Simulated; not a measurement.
# AlSiHOF at 3 levels of theory: results, times and hardware

AlSiHOF (SMILES [F][Al][O][SiH]) has 5 atoms, and is taken here as neutral and with spin multiplicity 2. A run at the CCSD(T)/def2-SVP level (69 basis functions) finished in 24 s, on 1 thread of an AMD EPYC (Zen 3). Every run below took under a minute.

Neighbour distances: Al–F 1.66 Å, Si–O 1.66 Å, Al–O 1.71 Å, Si–H 1.55 Å. Single points, run with an electronic-structure code. Settings: unrestricted. Hardware for each run: 1 thread of an AMD EPYC (Zen 3).
- MP2 (def2-TZVPP, 160 functions; 12 frozen orbitals): 30 s; energy −706.56384 hartree, correlation energy −0.62659 hartree
- CCSD(T) (def2-SVP, 69 functions; 12 frozen orbitals): 24 s; energy −706.03751 hartree, correlation energy −0.51983 hartree

No ratio is drawn from the two times, since the runs differ in settings. ⟨S²⟩ of the unrestricted determinant reaches 1.02, against 0.75 for a pure spin state.

Another geometry was used too. Neighbour distances: Al–F 1.68 Å, Si–O 1.62 Å, Al–O 1.70 Å, Si–H 1.49 Å. Single point, run with an electronic-structure code. Settings: def2-SVP (69 functions); unrestricted; no search from other starts. r²SCAN-D4 took 12 s on 1 thread of an AMD EPYC (Zen 3). Result: energy −707.21465 hartree.

The CCSD(T)/def2-SVP run was launched with `dft run input.yaml --threads 1 --pin off --max-ram 2610MiB --events-out events.jsonl --progress --plain --runs-dir runs`.

Times are wall-clock times, each measured once on a shared host, where other jobs can slow it. The program was a development build of December 2026, and later builds may differ in speed. Unless noted, its times include a search for a lower state from other starts. The results hold for the settings shown, and need not be converged.
